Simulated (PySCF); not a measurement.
# C6H13BNP at 2 levels of theory: results, times and hardware

C6H13BNP (SMILES CC1CC[P+]1(C)[BH2-]C#N) has 22 atoms, and is taken here as neutral and with spin multiplicity 1. An NMR calculation at the PBE0/pcSseg-1 level (225 basis functions) finished in 38 s in PySCF, on 1 thread of an Arm Neoverse V2.

Neighbour distances include: C–P 1.81 to 1.86 Å, B–P 1.92 Å, C–N 1.16 Å, C–C 1.52 to 1.56 Å. NMR calculations, computed with PySCF 2.14.0 (with in-house routines). Settings: pcSseg-1 (225 functions); density fitting. Hardware for each run: 1 thread of an Arm Neoverse V2.

| Method | Mean C shielding (ppm) | Mean H shielding (ppm) | HOMO–LUMO gap (eV) | Wall time | Notes |
| --- | --- | --- | --- | --- | --- |
| CAM-B3LYP | 141.6 | 29.53 | 10.47 | 51 s |  |
| PBE0 | 143.0 | 29.38 | 8.28 | 38 s | continuum solvent, benzene |

No cost ratio is given, since the runs differ in settings.

Times are wall-clock times, each measured once on a host shared with other jobs, which makes it rough. Results belong to these settings; their convergence is not shown here.
